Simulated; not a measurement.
# Ga63P63O: results and run times by method

The system is a supercell of composition Ga63P63O. A run at the HSE06 level (127 atoms, 1×1×1 shifted k mesh) finished in 3.6 min, on one NVIDIA H100 GPU and 4 threads of an AMD EPYC 7R13 (Zen 3), building on an earlier run. Every run below took under five minutes.

Cell: 127 atoms, edges of 15.420 Å, angles of 60°, 20.41 Å³ per atom. Single points with forces, computed with an electronic-structure code. Settings: no spin polarisation. Hardware for each run: one NVIDIA H100 GPU and 4 threads of an AMD EPYC 7R13 (Zen 3).

| Method | Basis | k mesh | Gap (eV) | Largest force (eV/Å) | Wall time | Notes |
| --- | --- | --- | --- | --- | --- | --- |
| PBE | PAW (an earlier set), 420 eV | 2×2×2 shifted | none | 0.148 | 49 s | started from an earlier run; also populations and analysis of states |
| r²SCAN | PAW (an earlier set), 500 eV | 2×2×2 shifted | none | 0.149 | 22 s |  |
| HSE06 | PAW (an earlier set), 420 eV | 1×1×1 shifted | 0.21 | 0.158 | 3.6 min | started from an earlier run; also populations and analysis of states |

No ratio to PBE is drawn for r²SCAN or HSE06, since the runs differ in settings. At one k point in this cell, the results of HSE06 may be off.

Each time is the wall time of a single run on a host shared with other jobs, which makes it rough. Other jobs may have used the GPU too. The program was a development build of December 2026, and later builds may differ in speed. Gaps lie between the cell's highest filled and lowest empty level on the k mesh. Results belong to these settings; their convergence is not shown here.
